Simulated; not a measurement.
# What BLYP and r²SCAN cost for C5H10

C5H10 has 15 atoms, and is taken here with a charge of −1 and with spin multiplicity 2. A run at the r²SCAN/def2-SVP level (120 basis functions) took 17 s, on 1 thread of an Arm Neoverse V2. Every run below took under a minute.

Neighbour distances: C–C 1.33 to 1.53 Å, C–H 1.08 to 1.10 Å. Single points, run with an electronic-structure code. Each one ran with 1 thread of an Arm Neoverse V2.

| Method | Basis | Energy (hartree) | Wall time | Notes |
| --- | --- | --- | --- | --- |
| BLYP-D4 | 3-21G (65 functions) | −195.23169 | 6.0 s | restricted open-shell; low accuracy setting; also forces |
| r²SCAN | def2-SVP (120 functions) | −196.16253 | 17 s | unrestricted; density fitting |

No ratio is drawn from the two times, since the runs differ in settings. The highest filled level lies above zero in at least one run, where the extra charge is then held only by the finite basis.

The r²SCAN/def2-SVP run was launched with `dft run in.yaml --threads 1 --pin off --max-ram 3480MiB --events-out events.jsonl --progress --plain --runs-dir runs`.

Each time is the wall time of a single run on a host shared with other jobs, which makes it rough. The program was a development build of December 2026, and later builds may differ in speed. Unless noted, its times include a search for a lower state from other starts. The results hold for the settings shown, and need not be converged.
